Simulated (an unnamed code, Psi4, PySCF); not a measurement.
# Timings for C9H12F3Os: r²SCAN and more

C9H12F3Os (SMILES C=[CH][Os-]([CH]=C)([CH]=C)([CH]=C)[C](F)(F)F) has 25 atoms, and is taken here with a charge of −1 and with spin multiplicity 1. A run at the r²SCAN-D4/def2-SVPD level (380 basis functions) finished in 3.6 s in the unnamed code, on 8 threads of an Intel Xeon 6975P-C (Granite Rapids).

Neighbour distances: Os–C 2.00 to 2.10 Å, C–F 1.39 Å, C–C 1.32 to 1.33 Å, C–H 1.08 to 1.11 Å. Single points, run with Psi4 1.11. Settings: core potential.

| Method | Basis | Energy (hartree) | Correlation energy (hartree) | HOMO–LUMO gap (eV) | Notes |
| --- | --- | --- | --- | --- | --- |
| B97-3c | def2-mTZVP (300 functions) | −740.30166 | – | 2.01 |  |
| HF | def2-TZVPPD (716 functions) | −736.08758 | – | 8.52 | density fitting |
| B3LYP | def2-SVP (260 functions) | −739.85171 | – | 3.64 | density fitting |
| PBE0 | def2-SVP (260 functions) | −739.09998 | – | 4.05 | density fitting |
| MP2 | def2-SVP (260 functions) | −737.51516 | −2.22592 | – | 12 frozen orbitals; density fitting; density fitting for correlation |

No ratio to B97-3c/def2-mTZVP is drawn for B3LYP/def2-SVP, PBE0/def2-SVP or MP2/def2-SVP, since the runs differ in hardware and settings.

The geometry is the same as above. Single points with forces, run with PySCF 2.14.0. Settings: def2-SVP (260 functions); core potential.

| Method | Energy (hartree) | HOMO–LUMO gap (eV) | Notes |
| --- | --- | --- | --- |
| PBE | −739.13933 | 2.12 | density fitting with def2-universal-jkfit |
| r²SCAN | −739.54097 | 2.41 | density fitting with def2-universal-jkfit |
| HF | −735.28973 | 10.55 |  |
| PBE0 | −739.09997 | 4.05 | density fitting with def2-universal-jkfit |

No ratio to PBE is drawn for r²SCAN or PBE0, because of different hardware or possibly different loads on the hosts.

The geometry is the same as above. Single points, computed with the unnamed code. Settings: core potential.

| Method | Basis | Energy (hartree) | Correlation energy (hartree) | HOMO–LUMO gap (eV) | Wall time | Hardware | Notes |
| --- | --- | --- | --- | --- | --- | --- | --- |
| r²SCAN-D4 | def2-SVPD (380 functions) | −739.59814 | – | 2.43 | 3.6 s | 8 threads, Intel Xeon 6975P-C (Granite Rapids) | no search from other starts |
| HF | def2-SVP (260 functions) | −735.28973 | – | 10.55 | 30 s | 8 threads, Intel Xeon Platinum 8259CL (Cascade Lake) | also forces |
| B3LYP | def2-SVP (260 functions) | −739.85162 | – | 3.64 | 34 s | 8 threads, Intel Xeon Platinum 8259CL (Cascade Lake) | also forces |
| MP2 | def2-SVP (260 functions) | −737.51628 | −2.22654 | – | 73 s | 8 threads, Intel Xeon Platinum 8259CL (Cascade Lake) | 12 frozen orbitals; also forces |

On like hardware and at like settings, B3LYP/def2-SVP took about 1.1 times as long as HF/def2-SVP. No ratio to HF/def2-SVP is drawn for MP2/def2-SVP, because of searches for a lower state.

The r²SCAN-D4/def2-SVPD run was launched with `dft run input.yaml --threads 8 --pin off --max-ram 27840MiB --events-out events.jsonl --progress --plain --runs-dir runs`.

Times are wall-clock times, each measured once on a shared host, where other jobs can slow it. The unnamed code was a development build of December 2026, and later builds may differ in speed. Unless noted, its times include a search for a lower state from other starts. The results hold for the settings shown, and need not be converged.
